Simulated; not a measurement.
# How long does CCSD(T) take for C3H5Ge?

C3H5Ge (SMILES C1=[CH][GeH-][CH2]1) has 9 atoms, and is taken here with a charge of −1 and with spin multiplicity 1. A run at the CCSD(T)/def2-SVPD level (138 basis functions) needed 43 s, on 2 threads of an Intel Xeon at 2.5 GHz (Skylake/Cascade Lake). Every run below took under a minute.

Neighbour distances: Ge–C 2.04 to 2.11 Å, C–C 1.35 to 1.50 Å, Ge–H 1.62 Å, C–H 1.10 to 1.11 Å. Single points, computed with an electronic-structure code. Hardware for each run: 2 threads of an Intel Xeon at 2.5 GHz (Skylake/Cascade Lake).
- MP2 (def2-TZVPPD, 250 functions; 12 frozen orbitals): 19 s; energy −2192.61706 hartree, correlation energy −0.76387 hartree
- CCSD(T) (def2-SVPD, 138 functions; 12 frozen orbitals): 43 s; energy −2192.19160 hartree, correlation energy −0.72757 hartree

No ratio is drawn from the two times, since the runs differ in settings.

Another geometry was used too. Neighbour distances: Ge–C 2.03 to 2.08 Å, C–C 1.32 to 1.49 Å, Ge–H 1.72 Å, C–H 1.10 to 1.11 Å. Single point, computed with an electronic-structure code. Settings: def2-SVPD (138 functions); no search from other starts. r²SCAN-D4 took 5.1 s on 2 threads of an Intel Xeon at 2.5 GHz (Skylake/Cascade Lake). Result: energy −2193.86762 hartree.

The CCSD(T)/def2-SVPD run was launched with `dft run input.yaml --threads 2 --pin off --max-ram 4350MiB --events-out events.jsonl --progress --plain --runs-dir runs`.

Times are wall-clock times, each measured once on a shared host, where other jobs can slow it. The times of the program are those of a development build of December 2026. Unless noted, its times include a search for a lower state from other starts. Results belong to these settings; their convergence is not shown here.
